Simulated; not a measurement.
# The cost of calculations on CH4BrF3GeSi

CH4BrF3GeSi (SMILES FC(F)(F)[SiH2][GeH2][Br]) has 11 atoms, and is taken here as neutral and with spin multiplicity 1. A run at the CCSD(T)/def2-SVP level (158 basis functions) needed 3.2 min, on 2 threads of an Intel Xeon at 2.5 GHz (Skylake/Cascade Lake).

Neighbour distances include: Ge–Br 2.32 Å, Ge–Si 2.38 Å, Si–C 1.94 Å, C–F 1.34 Å. Single points, run with an electronic-structure code. Each run used 2 threads of an Intel Xeon at 2.5 GHz (Skylake/Cascade Lake).
- MP2 (def2-TZVPP, 318 functions; 27 frozen orbitals): 42 s; energy −5276.98856 hartree, correlation energy −1.54927 hartree
- CCSD(T) (def2-SVP, 158 functions; 27 frozen orbitals): 3.2 min; energy −5275.63014 hartree, correlation energy −1.29667 hartree

No ratio is drawn from the two times, since the runs differ in settings.

Another geometry was used too. Neighbour distances include: Ge–Br 2.29 Å, Ge–Si 2.37 Å, Si–C 1.95 Å, C–F 1.34 to 1.36 Å. Single point, run with an electronic-structure code. Settings: def2-SVP (158 functions); no search from other starts. r²SCAN-D4 took 8.7 s on 2 threads of an Intel Xeon at 2.5 GHz (Skylake/Cascade Lake). Result: energy −5279.62169 hartree, HOMO–LUMO gap 5.34 eV.

The CCSD(T)/def2-SVP run was launched with `dft run input.yaml --threads 2 --pin off --max-ram 5220MiB --events-out events.jsonl --progress --plain --runs-dir runs`.

Times are wall-clock times, each measured once on a host shared with other jobs, which makes it rough. The times of the program are those of a development build of December 2026. Unless noted, its times include a search for a lower state from other starts. Results belong to these settings; their convergence is not shown here.
